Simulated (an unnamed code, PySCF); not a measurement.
# The cost of calculations on C4H8NP

C4H8NP (SMILES C#CCP(C)N) has 14 atoms, and is taken here as neutral and with spin multiplicity 1.

Neighbour distances include: P–N 1.70 Å, C–P 1.85 to 1.90 Å, C–C 1.20 to 1.44 Å, N–H 1.01 to 1.02 Å. Single points, run with the unnamed code. Each run used 2 threads of an Intel Xeon at 2.7 GHz.

| Method | Basis | Energy (hartree) | Wall time | Notes |
| --- | --- | --- | --- | --- |
| r²SCAN-D4 | def2-SVP (128 functions) | −552.86444 | 2.3 s | no search from other starts |
| HF | STO-3G (42 functions) | −544.85729 | 0.41 s |  |

No ratio is drawn from the two times, since the runs differ in settings.

Another geometry was used too. Neighbour distances include: P–N 1.73 Å, C–P 1.85 to 1.87 Å, C–C 1.20 to 1.44 Å, N–H 1.02 Å. TDDFT calculation with polarisability and fields on a grid, computed with PySCF 2.14.0 (with in-house routines). Settings: def2-SVPD (188 functions); density fitting; PBE0 (6 singlets and 2 triplets). Result: lowest singlet excitation 5.34 eV, HOMO–LUMO gap 6.57 eV.

The r²SCAN-D4/def2-SVP run was launched with `dft run input.yaml --threads 2 --pin off --max-ram 4350MiB --events-out events.jsonl --progress --plain --runs-dir runs`.

Each time is the wall time of a single run on a host shared with other jobs, which makes it rough. The times of the unnamed code are those of a development build of December 2026. Unless noted, its times include a search for a lower state from other starts. Results belong to these settings; their convergence is not shown here.
